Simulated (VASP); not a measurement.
# The cost of calculations on Ba3WN3

The system is a crystal of composition Ba3WN3. A run at the r²SCAN level (14 atoms, 5×5×6 k mesh) needed 36 min in VASP, with 1 MPI rank on an AMD EPYC (Zen 5).

Cell: 14 atoms, space group P6_3/m, edges of 8.465, 8.465 and 5.684 Å, angles of 90°, 90° and 120°, 25.19 Å³ per atom. Single points with forces and stress, run with VASP 6.6.1. Settings: plane waves to 520 eV with PAW (Ba_sv, N, W_sv); a 5×5×6 k mesh; no spin polarisation.
- PBE (also fields on a grid): 14 min with 1 MPI rank on an Intel Xeon (Emerald Rapids); no gap, pressure 0.2 GPa, largest force 0.134 eV/Å
- r²SCAN (also field gradients): 36 min with 1 MPI rank on an AMD EPYC (Zen 5); no gap, pressure −0.7 GPa, largest force 0.184 eV/Å

No cost ratio is given, since the runs differ in hardware and settings. The time of r²SCAN includes a first step with PBE, which took 6.6 min.

Each step of the r²SCAN run was launched with `mpirun -np 1 vasp_std > vasp.out`.

Times are wall-clock times, each measured once on a host shared with other jobs, which makes it rough. Results belong to these settings; their convergence is not shown here.
